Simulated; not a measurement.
# BGeHClF at 2 levels of theory: results, times and hardware

BGeHClF (SMILES F[B](Cl)[GeH]) has 5 atoms, and is taken here as neutral and with spin multiplicity 3, which need not be its ground state. A run at the PBE0/def2-TZVPD level (186 basis functions) took 37 s, on 1 thread of an AMD EPYC (Zen 3). Every run below took under a minute.

Neighbour distances: B–Ge 2.10 Å, B–Cl 1.78 Å, B–F 1.32 Å, Ge–H 1.59 Å. Single point, run with an electronic-structure code. Settings: def2-TZVPD (186 functions); unrestricted. PBE0 took 37 s on 1 thread of an AMD EPYC (Zen 3). Result: energy −2662.01908 hartree.

Another geometry was used too. Neighbour distances: B–Ge 2.07 Å, B–Cl 1.81 Å, B–F 1.31 Å, Ge–H 1.59 Å. Single point, run with an electronic-structure code. Settings: def2-SVP (83 functions); unrestricted; no search from other starts. r²SCAN-D4 took 12 s on 1 thread of an AMD EPYC (Zen 3). Result: energy −2661.89176 hartree.

The PBE0/def2-TZVPD run was launched with `dft run input.yaml --threads 1 --pin off --max-ram 2610MiB --events-out events.jsonl --progress --plain --runs-dir runs`.

Each time is the wall time of a single run on a shared host, where other jobs can slow it. The program was a development build of December 2026, and later builds may differ in speed. Unless noted, its times include a search for a lower state from other starts. Results belong to these settings; their convergence is not shown here.
